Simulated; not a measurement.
# Zn2SF2 at 3 levels of theory: results, times and hardware

Zn2SF2 has 5 atoms, and is taken here as neutral and with spin multiplicity 3, which need not be its ground state. A run at the PBE0-D4/def2-TZVP level (195 basis functions) needed 4.3 s, on 4 threads of an Intel Xeon 6975P-C (Granite Rapids).

Neighbour distances: Zn–S 2.15 Å, Zn–F 1.74 Å. Single points, computed with an electronic-structure code. Settings: def2-TZVP (195 functions); unrestricted; no search from other starts. Each run used 4 threads of an Intel Xeon 6975P-C (Granite Rapids).

| Method | Energy (hartree) | Wall time | Notes |
| --- | --- | --- | --- |
| PBE-D4 | −4155.88256 | 1.9 s | started from an earlier run |
| r²SCAN-D4 | −4156.62960 | 4.2 s | started from an earlier run |
| PBE0-D4 | −4155.93388 | 4.3 s |  |

No ratio to PBE-D4 is drawn for r²SCAN-D4 or PBE0-D4, because of different settings or a start from an earlier run.

The PBE0-D4 run was launched with `dft run in.yaml --threads 4 --pin off --events-out ev --progress --plain --max-ram 3916MiB`.

Times are wall-clock times, each measured once on a host shared with other jobs, which makes it rough. The program was a development build of December 2026, and later builds may differ in speed. The results hold for the settings shown, and need not be converged.
